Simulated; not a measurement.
# How long does CCSD(T) take for CH4N2SSi?

CH4N2SSi (SMILES NC1=N[SiH]1S) has 9 atoms, and is taken here as neutral and with spin multiplicity 1. A run at the CCSD(T)/def2-TZVPP level (233 basis functions) needed 89 s, on 4 threads of an Arm Neoverse V1. Every run below took under five minutes.

Neighbour distances include: Si–S 2.12 Å, Si–N 1.74 Å, Si–C 1.77 Å, C–N 1.31 to 1.33 Å. Single points, run with an electronic-structure code. Each one ran with 4 threads of an Arm Neoverse V1.

| Method | Basis | Energy (hartree) | Correlation energy (hartree) | HOMO–LUMO gap (eV) | Dipole (D) | Wall time | Notes |
| --- | --- | --- | --- | --- | --- | --- | --- |
| PBE-D4 | def2-TZVPP (233 functions) | −837.30038 | – | 4.39 | 3.14 | 2.2 s | also forces |
| r²SCAN-D4 | def2-TZVPP (233 functions) | −837.65394 | – | 4.85 | 3.18 | 4.4 s | also forces |
| PBE0-D4 | def2-TZVPP (233 functions) | −837.36057 | – | 6.51 | – | 2.7 s |  |
| ωB97M-V | def2-TZVPP (233 functions) | −837.69326 | – | 10.46 | 3.07 | 10 s | also forces |
| ωB97X-V | def2-TZVPP (233 functions) | −837.62994 | – | 10.84 | – | 7.0 s |  |
| B2PLYP | def2-TZVPP (233 functions) | −837.41971 | – | – | – | 4.9 s | 13 frozen orbitals |
| MP2 | def2-QZVPP (431 functions) | −836.58062 | −0.91452 | – | – | 17 s | 13 frozen orbitals |
| CCSD(T) | def2-TZVPP (233 functions) | −836.56590 | −0.92714 | – | – | 89 s | 13 frozen orbitals |

On like hardware and at like settings, r²SCAN-D4/def2-TZVPP took about 2.0 times as long as PBE-D4/def2-TZVPP, and ωB97M-V/def2-TZVPP about 4.5 times. No ratio to PBE-D4/def2-TZVPP is drawn for the other higher levels, since the runs differ in settings.

The CCSD(T)/def2-TZVPP run was launched with `dft run in.yaml --threads 4 --pin off --events-out ev --progress --plain --max-ram 10444MiB`.

Each time is the wall time of a single run on a host shared with other jobs, which makes it rough. The program was a development build of December 2026, and later builds may differ in speed. Unless noted, its times include a search for a lower state from other starts. The results hold for the settings shown, and need not be converged.
